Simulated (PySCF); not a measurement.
# The cost of calculations on C2H7FGaO

C2H7FGaO (SMILES C[O][GaH-]([CH3])[F]) has 12 atoms, and is taken here with a charge of −1 and with spin multiplicity 1. A run at the ωB97X-D3(BJ)/ma-def2-TZVP level (234 basis functions) finished in 13 s in PySCF, on 1 thread of an Arm Neoverse V2. Every run below took under a minute.

Neighbour distances include: Ga–F 1.86 Å, Ga–O 1.88 Å, Ga–C 2.01 Å, C–O 1.37 Å. Single points, computed with PySCF 2.14.0 (with in-house routines). Settings: density fitting. Each run used 1 thread of an Arm Neoverse V2.
- LC-ωPBE (def2-SVP, 123 functions; continuum solvent, acetone): 5.1 s; energy −2179.71502 hartree, HOMO–LUMO gap 13.11 eV
- ωB97X-D3(BJ) (ma-def2-TZVP, 234 functions; continuum solvent, dichloromethane): 13 s; energy −2180.69127 hartree, HOMO–LUMO gap 9.99 eV

No ratio is drawn from the two times, since the runs differ in settings.

Times are wall-clock times, each measured once on a shared host, where other jobs can slow it. Results belong to these settings; their convergence is not shown here.
